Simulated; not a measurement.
# Ba3Al5: results and run times by method

The system is a crystal of composition Ba3Al5. A run at the r²SCAN level (16 atoms, 6×6×3 k mesh) finished in 43 s, on 1 thread of an Intel Xeon 6975P-C (Granite Rapids). Every run below took under a minute.

Cell: 16 atoms, space group P6_3/mmc, edges of 6.075, 6.075 and 14.812 Å, angles of 90°, 90° and 120°, 29.59 Å³ per atom. Single points with forces and stress, run with an electronic-structure code. Settings: no spin polarisation.

| Method | Basis | k mesh | Gap (eV) | Pressure (GPa) | Largest force (eV/Å) | Wall time | Hardware | Notes |
| --- | --- | --- | --- | --- | --- | --- | --- | --- |
| PBE | PAW, 420 eV | 3×3×2 | none | −0.4 | 0.289 | 17 s | 1 thread, Arm Neoverse V1 |  |
| r²SCAN | PAW, 500 eV | 6×6×3 | none | −0.3 | 0.026 | 43 s | 1 thread, Intel Xeon 6975P-C (Granite Rapids) | also populations and field gradients |

No ratio is drawn from the two times, since the runs differ in hardware and settings.

The r²SCAN run was launched with `dft run input.yaml --threads 1 --pin off --max-ram 2560MiB --backend cpu --events-out ev --progress --plain --runs-dir out`.

Each time is the wall time of a single run on a host shared with other jobs, which makes it rough. The program was a development build of December 2026, and later builds may differ in speed. Results belong to these settings; their convergence is not shown here.
